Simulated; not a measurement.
# The cost of calculations on Ba5

Ba5 has 5 atoms, and is taken here as neutral and with spin multiplicity 3, which need not be its ground state. A run at the MP2/def2-TZVP level (200 basis functions) finished in 8.0 s, on 4 threads of an Intel Xeon 6975P-C (Granite Rapids), building on an earlier run. Every run below took under a minute.

Neighbour distances: Ba–Ba 4.21 to 4.59 Å. Single points, computed with an electronic-structure code. Settings: def2-TZVP (200 functions); unrestricted; no search from other starts; core potential; started from an earlier run. Each run used 4 threads of an Intel Xeon 6975P-C (Granite Rapids).

| Method | Energy (hartree) | Correlation energy (hartree) | Wall time | Notes |
| --- | --- | --- | --- | --- |
| BLYP | −127.21451 | – | 20 s |  |
| PBE | −127.46198 | – | 20 s |  |
| r²SCAN | −127.39212 | – | 37 s |  |
| B3LYP | −127.38777 | – | 27 s |  |
| PBE0 | −127.34580 | – | 43 s |  |
| MP2 | −126.28452 | −0.78380 | 8.0 s | no frozen orbitals |

No ratio to PBE is drawn for the higher levels, because of a start from an earlier run. ⟨S²⟩ of the unrestricted determinant reaches 4.57, against 2.00 for a pure spin state.

The MP2 run was launched with `dft run in.yaml --threads 4 --pin off --events-out ev --progress --plain --max-ram 8704MiB`.

Times are wall-clock times, each measured once on a shared host, where other jobs can slow it. The program was a development build of December 2026, and later builds may differ in speed. Results belong to these settings; their convergence is not shown here.
